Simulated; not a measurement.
What PBE and HSE06 cost for Li16Nb16O47

The system is a supercell of composition Li16Nb16O47 with a charge of +2 per cell. A run at the HSE06 level (79 atoms, 1×1×1 k mesh) took 96 s, on 8 threads of an Arm Neoverse V2. Every run below took under five minutes.

Cell: 79 atoms, edges of 11.101 Å, angles of 55.7°, 11.04 Å³ per atom. Single points with forces, run with an electronic-structure code. Settings: no spin polarisation. Hardware for each run: 8 threads of an Arm Neoverse V2.

Method  Basis                         k mesh         Gap (eV)  Largest force (eV/Å)  Wall time
PBE     PAW (an earlier set), 420 eV  1×1×1 shifted  3.42      0.141                 10 s
r²SCAN  PAW (an earlier set), 500 eV  1×1×1          3.77      0.189                 11 s
HSE06   PAW (an earlier set), 420 eV  1×1×1          4.82      0.575                 96 s

No ratio to PBE is drawn for r²SCAN or HSE06, since the runs differ in settings.

The HSE06 run was launched with:
    dft run input.yaml --threads 8 --pin off --max-ram 19783MiB --backend cpu --events-out ev --progress --plain --runs-dir out

Each time is the wall time of a single run on a shared host, where other jobs can slow it. The program was a development build of December 2026, and later builds may differ in speed. Gaps lie between the cell's highest filled and lowest empty level on the k mesh. The 1×1×1 mesh is coarse, and a denser one would cost more. Results belong to these settings; their convergence is not shown here.
